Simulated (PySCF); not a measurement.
# How long does PBE0 take for C5H6N2Si?

C5H6N2Si (SMILES CC#CC=N[SiH2]C#N) has 14 atoms, and is taken here as neutral and with spin multiplicity 1. An NMR calculation at the PBE0/pcSseg-1 level (173 basis functions) needed 43 s in PySCF, on 1 thread of an Arm Neoverse N1. Every run below took under a minute.

Neighbour distances include: Si–N 1.71 Å, Si–C 1.87 Å, C–N 1.14 to 1.26 Å, C–C 1.21 to 1.44 Å. NMR calculations, computed with PySCF 2.14.0 (with in-house routines). Settings: density fitting. Hardware for each run: 1 thread of an Arm Neoverse N1.

| Method | Basis | Mean C shielding (ppm) | Mean H shielding (ppm) | HOMO–LUMO gap (eV) | Wall time | Notes |
| --- | --- | --- | --- | --- | --- | --- |
| PBE | pcseg-1 (146 functions) | 100.1 | 27.34 | 3.24 | 33 s |  |
| PBE0 | pcSseg-1 (173 functions) | 89.7 | 27.39 | 5.62 | 43 s | also field gradients and fields on a grid |

No cost ratio is given, since the runs differ in settings.

Each time is the wall time of a single run on a host shared with other jobs, which makes it rough. The results hold for the settings shown, and need not be converged.
